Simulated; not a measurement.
# What PBE and B2GP-PLYP cost for TiH4O4

TiH4O4 has 9 atoms, and is taken here with a charge of −1 and with spin multiplicity 2. A run at the B2GP-PLYP/6-31G* level (98 basis functions) needed 31 s, on 2 threads of an Arm Neoverse V1. Every run below took under five minutes.

Neighbour distances: Ti–O 1.76 to 2.19 Å, O–O 1.47 Å, Ti–H 1.72 Å, O–H 0.97 to 0.99 Å. Single points, computed with an electronic-structure code. Settings: unrestricted; no search from other starts. Each one ran with 2 threads of an Arm Neoverse V1.

| Method | Basis | Energy (hartree) | Wall time | Notes |
| --- | --- | --- | --- | --- |
| PBE-D4 | def2-TZVPD (244 functions) | −1152.45825 | 20 s | started from an earlier run |
| r²SCAN-D4 | def2-TZVPD (244 functions) | −1152.79798 | 61 s | started from an earlier run |
| PBE0-D4 | def2-TZVPD (244 functions) | −1152.43773 | 48 s | started from an earlier run |
| B2GP-PLYP | 6-31G* (98 functions) | −1152.09590 | 31 s | 9 frozen orbitals; also forces |

No ratio to PBE-D4/def2-TZVPD is drawn for r²SCAN-D4/def2-TZVPD, PBE0-D4/def2-TZVPD or B2GP-PLYP/6-31G*, because of different settings or a start from an earlier run. The highest filled level lies above zero in at least one run, where the extra charge is then held only by the finite basis.

The B2GP-PLYP/6-31G* run was launched with `dft run in.yaml --threads 2 --pin off --events-out ev --progress --plain --max-ram 4352MiB`.

Each time is the wall time of a single run on a host shared with other jobs, which makes it rough. The program was a development build of December 2026, and later builds may differ in speed. Results belong to these settings; their convergence is not shown here.
